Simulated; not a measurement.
# How long does RPA@PBE take for SOIBrF2?

SOIBrF2 (SMILES BrI.O=S(F)F) has 6 atoms, and is taken here as neutral and with spin multiplicity 1. A run at the RPA@PBE/def2-SVP level (118 basis functions) needed 12 s, on 1 thread of an Intel Xeon at 2.5 GHz (Skylake/Cascade Lake). Every run below took under a minute.

Neighbour distances: I–Br 2.47 Å, S–F 1.66 Å, S–O 1.42 Å. No bond of normal length joins IBr and SOF2, which come within 2.85 Å. Single points, run with an electronic-structure code. Settings: def2-SVP (118 functions); core potential. Each one ran with 1 thread of an Intel Xeon at 2.5 GHz (Skylake/Cascade Lake).

| Method | Energy (hartree) | Correlation energy (hartree) | Wall time | Notes |
| --- | --- | --- | --- | --- |
| BLYP | −3544.21381 | – | 3.9 s |  |
| PBE-D4 | −3543.45124 | – | 3.3 s |  |
| B97M-V | −3543.57255 | – | 20 s |  |
| HF | −3539.58194 | – | 8.2 s |  |
| B3LYP-D4 | −3544.39689 | – | 9.0 s |  |
| r²SCAN50 | −3544.05185 | – | 17 s |  |
| ωB97M-V | −3544.00645 | – | 31 s |  |
| B2PLYP | −3543.22462 | – | 15 s | 21 frozen orbitals |
| MP2 | −3540.64015 | −1.05820 | 11 s | 21 frozen orbitals |
| RPA@PBE | −3541.05659 | −1.55207 | 12 s | 21 frozen orbitals |

On like hardware and at like settings, B3LYP-D4 took about 2.7 times as long as PBE-D4, B2PLYP about 4.5 times and RPA@PBE about 3.6 times. No ratio to PBE-D4 is drawn for B97M-V, ωB97M-V or MP2, because of different settings or possibly different loads on the hosts.

The RPA@PBE run was launched with `dft run job.yaml --threads 1 --pin off --max-ram 2610MiB --events-out events.jsonl --progress --plain --runs-dir runs`.

Each time is the wall time of a single run on a shared host, where other jobs can slow it. The times of the program are those of a development build of December 2026. Unless noted, its times include a search for a lower state from other starts. The results hold for the settings shown, and need not be converged.
